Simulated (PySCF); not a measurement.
# The cost of calculations on C5H10N2

C5H10N2 (SMILES [H]N=C(C)C=C(C)N) has 17 atoms, and is taken here as neutral and with spin multiplicity 1. An NMR calculation at the PBE0/pcSseg-1 level (169 basis functions) took 19 s in PySCF, on 1 thread of an Arm Neoverse V1. Every run below took under a minute.

Neighbour distances: C–N 1.28 to 1.34 Å, C–C 1.36 to 1.51 Å, N–H 1.00 to 1.02 Å, C–H 1.08 to 1.09 Å. NMR calculations, computed with PySCF 2.14.0 (with in-house routines). Settings: pcSseg-1 (169 functions); density fitting. Hardware for each run: 1 thread of an Arm Neoverse V1.
- BHandHLYP: 18 s; mean C shielding 87.5 ppm, mean H shielding 27.77 ppm, HOMO–LUMO gap 7.54 eV
- PBE0: 19 s; mean C shielding 90.0 ppm, mean H shielding 27.56 ppm, HOMO–LUMO gap 5.54 eV

Each time is the wall time of a single run on a shared host, where other jobs can slow it. The results hold for the settings shown, and need not be converged.
